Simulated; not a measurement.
C2H7ClGe at 2 levels of theory: results, times and hardware

C2H7ClGe has 11 atoms, and is taken here with a charge of +1 and with spin multiplicity 2. A run at the BHLYP-D3(BJ)/def2-mTZVPP level (136 basis functions) finished in 17 s, on 4 threads of an Arm Neoverse V2.

Neighbour distances include: Ge–C 1.97 Å, C–Cl 1.79 Å, C–C 1.51 Å, Ge–H 1.53 to 1.54 Å. Single points, computed with an electronic-structure code. Settings: def2-mTZVPP (136 functions). Each one ran with 4 threads of an Arm Neoverse V2.

Method        Energy (hartree)  Wall time  Notes
SVWN5         −2611.87784       12 s       unrestricted; also forces
BHLYP-D3(BJ)  −2635.63743       17 s       restricted open-shell; scalar-relativistic

No ratio is drawn from the two times, since the runs differ in settings.

The BHLYP-D3(BJ) run was launched with:
    dft run in.yaml --threads 4 --pin off --events-out ev --progress --plain --max-ram 10444MiB

Times are wall-clock times, each measured once on a host shared with other jobs, which makes it rough. The program was a development build of December 2026, and later builds may differ in speed. Unless noted, its times include a search for a lower state from other starts. Results belong to these settings; their convergence is not shown here.
